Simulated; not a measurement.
# How long does PBE0 take for C3H9NaSi?

C3H9NaSi (SMILES C[Si](C)(C)[Na]) has 14 atoms, and is taken here as neutral and with spin multiplicity 3, which need not be its ground state. A run at the PBE0/def2-SVPD level (174 basis functions) finished in 22 s, on 2 threads of an Intel Xeon at 2.5 GHz (Skylake/Cascade Lake). Every run below took under a minute.

Neighbour distances: Na–Si 2.80 Å, Si–C 1.92 Å, C–H 1.11 Å. Single point, computed with an electronic-structure code. Settings: def2-SVPD (174 functions); unrestricted. PBE0 took 22 s on 2 threads of an Intel Xeon at 2.5 GHz (Skylake/Cascade Lake). Result: energy −570.85800 hartree.

Another geometry was used too. Neighbour distances: Na–Si 2.76 Å, Si–C 1.92 Å, C–H 1.09 Å. Single point, run with an electronic-structure code. Settings: def2-SVP (120 functions); unrestricted; no search from other starts. r²SCAN-D4 took 8.8 s on 2 threads of an Intel Xeon at 2.5 GHz (Skylake/Cascade Lake). Result: energy −571.08298 hartree.

The PBE0/def2-SVPD run was launched with `dft run input.yaml --threads 2 --pin off --max-ram 4350MiB --events-out events.jsonl --progress --plain --runs-dir runs`.

Times are wall-clock times, each measured once on a host shared with other jobs, which makes it rough. The program was a development build of December 2026, and later builds may differ in speed. Unless noted, its times include a search for a lower state from other starts. The results hold for the settings shown, and need not be converged.
